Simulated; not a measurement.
# CHBSi at 13 levels of theory: results, times and hardware

CHBSi has 4 atoms, and is taken here with a charge of +1 and with spin multiplicity 4, which need not be its ground state. A run at the CCSDT(Q)/cc-pVDZ level (51 basis functions) finished in 1.7 min, on 1 thread of an Arm Neoverse V1. Every run below took under five minutes.

Neighbour distances: Si–C 1.68 Å, B–Si 1.86 Å, C–H 1.08 Å. Single points, run with an electronic-structure code.

| Method | Basis | Energy (hartree) | Correlation energy (hartree) | Wall time | Hardware | Notes |
| --- | --- | --- | --- | --- | --- | --- |
| PBE | cc-pVDZ (51 functions) | −352.18849 | – | 10 s | 1 thread, Arm Neoverse V1 | unrestricted |
| revPBE | cc-pVDZ (51 functions) | −352.36289 | – | 10 s | 1 thread, Arm Neoverse V1 | unrestricted |
| r²SCAN | cc-pVDZ (51 functions) | −352.36889 | – | 21 s | 1 thread, Arm Neoverse V1 | unrestricted |
| HF | cc-pVDZ (51 functions) | −351.54426 | – | 2.9 s | 1 thread, Arm Neoverse V1 | unrestricted |
| B3LYP | cc-pVDZ (51 functions) | −352.44579 | – | 3.9 s | 1 thread, Arm Neoverse V1 | unrestricted |
| PBE0 | cc-pVDZ (51 functions) | −352.22080 | – | 3.7 s | 1 thread, Arm Neoverse V1 | unrestricted |
| ωB97M-V | cc-pVDZ (51 functions) | −352.37128 | – | 28 s | 1 thread, Arm Neoverse V1 | unrestricted |
| B2PLYP | cc-pVDZ (51 functions) | −352.22616 | – | 14 s | 1 thread, Arm Neoverse V1 | 7 frozen orbitals; unrestricted |
| MP2 | cc-pVDZ (51 functions) | −351.72130 | −0.17704 | 3.3 s | 1 thread, Arm Neoverse V1 | no frozen orbitals; unrestricted |
| RPA@PBE | cc-pVDZ (51 functions) | −351.90522 | −0.41898 | 13 s | 1 thread, Arm Neoverse V1 | 7 frozen orbitals; unrestricted |
| FIC-NEVPT4(SD)(5,7) | STO-3G (20 functions) | −347.59760 | – | 2.6 s | 1 thread, Arm Neoverse V1 | frozen core; restricted open-shell; density fitting |
| CCSD(T) | cc-pVDZ (51 functions) | −351.77507 | −0.23082 | 22 s | 1 thread, Arm Neoverse V1 | 7 frozen orbitals; unrestricted |
| CCSD(T) | def2-TZVPP (118 functions) | −351.84547 | −0.27460 | 28 s | 1 × NVIDIA H100 + 2 threads, AMD EPYC 7R13 (Zen 3) | 7 frozen orbitals; unrestricted |
| CCSDT(Q) | cc-pVDZ (51 functions) | −351.78517 | −0.24091 | 1.7 min | 1 thread, Arm Neoverse V1 | 7 frozen orbitals; unrestricted |

No ratio to PBE/cc-pVDZ is drawn for the higher levels, because of different hardware or settings or searches for a lower state. ⟨S²⟩ of the unrestricted determinant reaches 4.47, against 3.75 for a pure spin state. CCSDT(Q)/cc-pVDZ lies 10.10 millihartree below CCSD(T)/cc-pVDZ. The T1 diagnostic reaches 0.096, so coupled cluster is less dependable here than usual. A busy host probably lengthened the run of CCSD(T)/def2-TZVPP.

The CCSDT(Q)/cc-pVDZ run was launched with `dft run in.yaml --threads 1 --pin off --events-out ev --progress --plain --max-ram 2393MiB`.

Times are wall-clock times, each measured once on a shared host, where other jobs can slow it. Other jobs may have used the GPU too. The program was a development build of December 2026, and later builds may differ in speed. Unless noted, its times include a search for a lower state from other starts. The results hold for the settings shown, and need not be converged.
